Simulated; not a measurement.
# Timings for ReRh3: PBE and r²SCAN

The system is a crystal of composition ReRh3. A relaxation of cell and atoms at the r²SCAN level (8 atoms, 12×12×10 k mesh) finished in 2.9 min, on 4 threads of an Arm Neoverse V1. Every run below took under five minutes.

Starting cell: 8 atoms, space group P6_3/mmc, edges of 5.484, 5.484 and 4.351 Å, angles of 90°, 90° and 120°, 14.16 Å³ per atom. Relaxations of cell and atoms, computed with an electronic-structure code. Settings: a 12×12×10 k mesh; no spin polarisation.
- PBE (plane waves to 420 eV with PAW): 3.9 min on 1 thread of an Arm Neoverse V1; relaxed volume 14.16 Å³/atom, no gap
- r²SCAN (plane waves to 500 eV with PAW): 2.9 min on 4 threads of an Arm Neoverse V1; relaxed volume 13.85 Å³/atom, no gap

No cost ratio is given, since the runs differ in hardware and settings.

The r²SCAN run was launched with `dft run input.yaml --threads 4 --pin off --max-ram 8192MiB --backend cpu --events-out ev --progress --plain --runs-dir out`.

Times are wall-clock times, each measured once on a shared host, where other jobs can slow it. The times of the program are those of a development build of December 2026. The results hold for the settings shown, and need not be converged.
